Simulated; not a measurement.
How long does r²SCAN take for LiLa2Ge4Si2?

The system is a crystal of composition LiLa2Ge4Si2. A run at the r²SCAN level (9 atoms, 6×6×6 k mesh) finished in 76 s, on 1 thread of an Intel Xeon 6975P-C (Granite Rapids), building on an earlier run.

Cell: 9 atoms, space group Cmmm, edges of 4.209, 10.898 and 4.436 Å, angles of 90°, 90° and 78.9°, 22.18 Å³ per atom. Single point with forces, stress, bands on a path, DOS, populations and fields on a grid, run with an electronic-structure code. Settings: plane waves to 420 eV with PAW; a 7×7×7 k mesh; no spin polarisation; started from an earlier run. PBE took 98 s on 1 thread of an Arm Neoverse V1. Result: no gap, pressure −0.7 GPa, largest force 1.194 eV/Å.

The forces show that the atoms are well away from equilibrium.

Another cell: 9 atoms, space group Cmmm, edges of 4.132, 10.700 and 4.356 Å, angles of 90°, 90° and 78.9°, 21.00 Å³ per atom. Single point with forces, stress, bands on a path, DOS, populations and fields on a grid, run with an electronic-structure code. Settings: plane waves to 500 eV with PAW; a 6×6×6 k mesh; no spin polarisation; started from an earlier run. r²SCAN took 76 s on 1 thread of an Intel Xeon 6975P-C (Granite Rapids). Result: no gap, pressure 2.8 GPa, largest force 1.396 eV/Å.

The forces show that the atoms are well away from equilibrium.

The r²SCAN run was launched with:
    dft run input.yaml --threads 1 --pin off --max-ram 2560MiB --backend cpu --events-out ev --progress --plain --runs-dir out

Times are wall-clock times, each measured once on a host shared with other jobs, which makes it rough. The program was a development build of December 2026, and later builds may differ in speed. The results hold for the settings shown, and need not be converged.
